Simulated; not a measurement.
What PBE and CCSD(T) cost for TiN4H10O

TiN4H10O has 16 atoms, and is taken here as neutral and with spin multiplicity 1. A run at the CCSD(T)/def2-TZVP level (250 basis functions) took 3.0 min, on 8 threads of an Intel Xeon Platinum 8259CL (Cascade Lake).

Neighbour distances include: Ti–O 2.18 Å, Ti–N 1.86 to 2.12 Å, Ti–H 2.19 Å, O–H 0.96 to 1.16 Å. The geometry comes from a search for a transition state. Single points, run with an electronic-structure code. Hardware for each run: 8 threads of an Intel Xeon Platinum 8259CL (Cascade Lake).

Method     Basis                      Energy (hartree)  Dipole (D)  Wall time  Notes
LDA        def2-TZVPP                 −1145.60451       1.65        2.8 s      also forces
PBE-D4     def2-TZVPP                 −1149.44591       1.59        3.9 s      also forces
B97M-V     def2-TZVPP                 −1149.71272       1.54        11 s       also forces
r²SCAN-D4  def2-TZVPP                 −1149.81521       1.59        5.5 s      also forces
B3LYP-D4   def2-TZVPP                 −1150.03625       1.60        7.2 s      also forces
PBE0-D4    def2-TZVPP                 −1149.45274       1.59        7.2 s      also forces
ωB97M-V    def2-TZVPP                 −1149.79890       1.57        14 s       also forces
PBE-QIDH   def2-TZVPP                 −1149.28862       –           9.6 s
MP2        def2-TZVPP                 −1148.71196       –           7.0 s
CCSD(T)    def2-TZVP (250 functions)  −1148.72223       –           3.0 min

On like hardware and at like settings, r²SCAN-D4/def2-TZVPP took about 1.4 times as long as PBE-D4/def2-TZVPP, and ωB97M-V/def2-TZVPP about 3.6 times. No ratio to PBE-D4/def2-TZVPP is drawn for PBE-QIDH/def2-TZVPP, MP2/def2-TZVPP or CCSD(T)/def2-TZVP, since the runs differ in settings.

The CCSD(T)/def2-TZVP run was launched with:
    dft run input.yaml --threads 8 --pin off --max-ram 18432MiB --backend cpu --events-out ev --progress --plain --runs-dir out

Each time is the wall time of a single run on a shared host, where other jobs can slow it. The program was a development build of December 2026, and later builds may differ in speed. Unless noted, its times include a search for a lower state from other starts. Results belong to these settings; their convergence is not shown here.
